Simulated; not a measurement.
# What PBE and PBE0 cost for GeCl4

The system is a crystal of composition GeCl4. A run at the PBE0 level (20 atoms, 2×4×2 k mesh) took 3.4 min, on 6 threads of an Intel Xeon 6975P-C (Granite Rapids).

Starting cell: 20 atoms, space group P2_1/c, edges of 9.690, 6.451 and 9.774 Å, angles of 90°, 103.1° and 90°, 29.76 Å³ per atom. Relaxations of the atoms, computed with an electronic-structure code. Further output: populations and field gradients. Settings: a 3×5×3 k mesh; no spin polarisation. Hardware for each run: 4 threads of an Arm Neoverse N1.

| Method | Basis | Gap (eV) | Wall time | Notes |
| --- | --- | --- | --- | --- |
| PBE | PAW, 420 eV | 3.92 | 1.9 min | also fields on a grid |
| r²SCAN | PAW, 500 eV | 4.69 | 5.1 min |  |

No cost ratio is given, since the runs differ in settings.

Another cell: 20 atoms, space group P2_1/c, edges of 9.900, 6.570 and 9.984 Å, angles of 90°, 103° and 90°, 31.63 Å³ per atom. Single point with forces, stress, DOS, Bader charges, populations and fields on a grid, computed with an electronic-structure code. Settings: plane waves to 420 eV with PAW (an earlier set); a 2×4×2 k mesh; no spin polarisation. PBE0 took 3.4 min on 6 threads of an Intel Xeon 6975P-C (Granite Rapids). Result: gap 6.45 eV, pressure 0.3 GPa, largest force 0.104 eV/Å.

The PBE0 run was launched with `dft run input.yaml --threads 6 --pin off --max-ram 14336MiB --backend cpu --events-out ev --progress --plain --runs-dir out`.

Times are wall-clock times, each measured once on a shared host, where other jobs can slow it. The times of the program are those of a development build of December 2026. Gaps are read on the k mesh, which can miss the band edges. The results hold for the settings shown, and need not be converged.
